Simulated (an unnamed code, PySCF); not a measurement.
BNH6 at 16 levels of theory: results, times and hardware

BNH6 has 8 atoms, and is taken here with a charge of −1 and with spin multiplicity 2. A run at the CCSD(T)/ma-def2-TZVP level (106 basis functions) finished in PySCF, on 1 thread of an Arm Neoverse V2.

Neighbour distances: B–N 1.66 Å, N–H 1.01 Å, B–H 1.19 Å. Single points, computed with the unnamed code. Settings: STO-3G (16 functions); unrestricted. Each run used 1 thread of an Arm Neoverse V1.

Method    Energy (hartree)  Correlation energy (hartree)  Wall time  Notes
BLYP      −81.69618         –                             2.1 s
PBE       −81.63296         –                             2.1 s
r²SCAN    −81.70415         –                             4.5 s
HF        −81.10560         –                             0.12 s
B3LYP     −81.76358         –                             2.3 s
HSE06     −81.64241         –                             2.6 s
ωB97M-V   −81.71172         –                             27 s
B2PLYP    −81.56496         –                             2.4 s      2 frozen orbitals
MP2       −81.20357         −0.09796                      0.12 s     2 frozen orbitals
RPA@PBE   −81.34507         −0.25020                      2.9 s      2 frozen orbitals
CCSD(T)   −81.24380         −0.13819                      0.24 s     2 frozen orbitals
CCSDT     −81.24420         −0.13860                      1.1 s      2 frozen orbitals
CCSDT(Q)  −81.24426         −0.13865                      1.5 s      2 frozen orbitals
CCSDTQ    −81.24426         −0.13866                      66 s       2 frozen orbitals
full CI   −81.24426         –                             2.8 min    2 frozen orbitals

No ratio to PBE is drawn for the higher levels, because of different settings or searches for a lower state. CCSDTQ lies 0.46 millihartree below CCSD(T).

Another geometry was used too. Neighbour distances: B–N 1.59 Å, N–H 1.03 Å, B–H 1.23 Å. Single points, computed with PySCF 2.14.0 (with in-house routines). Settings: ma-def2-TZVP (106 functions); unrestricted. Each run used 1 thread of an Arm Neoverse V2.

Method        Energy (hartree)  Correlation energy (hartree)  Notes
HF            −82.63176         –                             density fitting
ωB97X-D3(BJ)  −83.28715         –                             density fitting; also fields on a grid
MP2           −82.99131         −0.35955                      2 frozen orbitals
CCSD(T)       −83.03775         −0.40599                      2 frozen orbitals

No ratio to HF is drawn for ωB97X-D3(BJ), MP2 or CCSD(T), since the runs differ in settings. The highest filled level lies above zero in at least one run, where the extra charge is then held only by the finite basis. MP2 gives 89 % of the correlation energy of CCSD(T).

The full CI/STO-3G run was launched with:
    dft run molecule.yaml --threads 1 --pin off --max-ram 2610MiB --events-out events.jsonl --progress --plain --runs-dir runs

Times are wall-clock times, each measured once on a host shared with other jobs, which makes it rough. The unnamed code was a development build of December 2026, and later builds may differ in speed. Unless noted, its times include a search for a lower state from other starts. The results hold for the settings shown, and need not be converged.
